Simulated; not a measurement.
# Timings for CHBrFSi: HF and r²SCAN

CHBrFSi (SMILES F[SiH]=[C-]Br) has 5 atoms, and is taken here with a charge of −1 and with spin multiplicity 1. A run at the r²SCAN-D4/def2-SVPD level (116 basis functions) finished in 2.1 s, on 2 threads of an Arm Neoverse V2. Every run below took under ten seconds.

Neighbour distances: C–Br 2.08 Å, Si–F 1.67 Å, Si–C 1.74 Å, Si–H 1.48 Å. Single points, computed with an electronic-structure code. Hardware for each run: 2 threads of an Arm Neoverse V2.

| Method | Basis | Energy (hartree) | Wall time | Notes |
| --- | --- | --- | --- | --- |
| r²SCAN-D4 | def2-SVPD (116 functions) | −3001.58976 | 2.1 s | no search from other starts |
| HF | STO-3G (38 functions) | −2965.99206 | 0.14 s |  |

No ratio is drawn from the two times, since the runs differ in settings.

The r²SCAN-D4/def2-SVPD run was launched with `dft run input.yaml --threads 2 --pin off --max-ram 4350MiB --events-out events.jsonl --progress --plain --runs-dir runs`.

Times are wall-clock times, each measured once on a shared host, where other jobs can slow it. The program was a development build of December 2026, and later builds may differ in speed. Unless noted, its times include a search for a lower state from other starts. Results belong to these settings; their convergence is not shown here.
